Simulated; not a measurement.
# C2H3F2Si at 11 levels of theory: results, times and hardware

C2H3F2Si has 8 atoms, and is taken here with a charge of +1 and with spin multiplicity 1. A run at the CCSD(T)/def2-SVP level (89 basis functions) needed 8.4 s, on 1 thread of an Arm Neoverse V2. Every run below took under ten seconds.

Neighbour distances include: Si–F 1.58 Å, Si–C 2.17 to 2.31 Å, C–C 1.22 Å, Si–H 1.46 Å. Single points, run with an electronic-structure code. Settings: def2-SVP (89 functions). Hardware for each run: 1 thread of an Arm Neoverse V2.

| Method | Energy (hartree) | Correlation energy (hartree) | Wall time | Notes |
| --- | --- | --- | --- | --- |
| PBE | −566.16950 | – | 1.6 s |  |
| SVWN5 | −563.46507 | – | 0.91 s |  |
| r²SCAN | −566.45103 | – | 4.5 s |  |
| HF | −564.72829 | – | 0.79 s |  |
| B3LYP | −566.62880 | – | 2.4 s |  |
| PBE0-D4 | −566.20317 | – | 2.1 s |  |
| ωB97M-V | −566.51058 | – | 9.6 s |  |
| B2PLYP | −566.25848 | – | 4.2 s | 9 frozen orbitals |
| MP2 | −565.44011 | −0.71182 | 1.1 s | 9 frozen orbitals |
| RPA@PBE | −565.77439 | −1.09573 | 3.6 s | 9 frozen orbitals |
| CCSD(T) | −565.48626 | −0.75797 | 8.4 s | 9 frozen orbitals |

On like hardware and at like settings, B2PLYP took about 2.7 times as long as PBE, MP2 about 0.70 times and RPA@PBE about 2.3 times. A ratio under one can come from fewer iterations or a quieter host. No ratio to PBE is drawn for CCSD(T), since the runs differ in settings. MP2 gives 94 % of the correlation energy of CCSD(T).

The CCSD(T) run was launched with `dft run run.yaml --threads 1 --pin off --max-ram 3480MiB --events-out events.jsonl --progress --plain --runs-dir runs`.

Times are wall-clock times, each measured once on a host shared with other jobs, which makes it rough. The program was a development build of December 2026, and later builds may differ in speed. Unless noted, its times include a search for a lower state from other starts. Results belong to these settings; their convergence is not shown here.
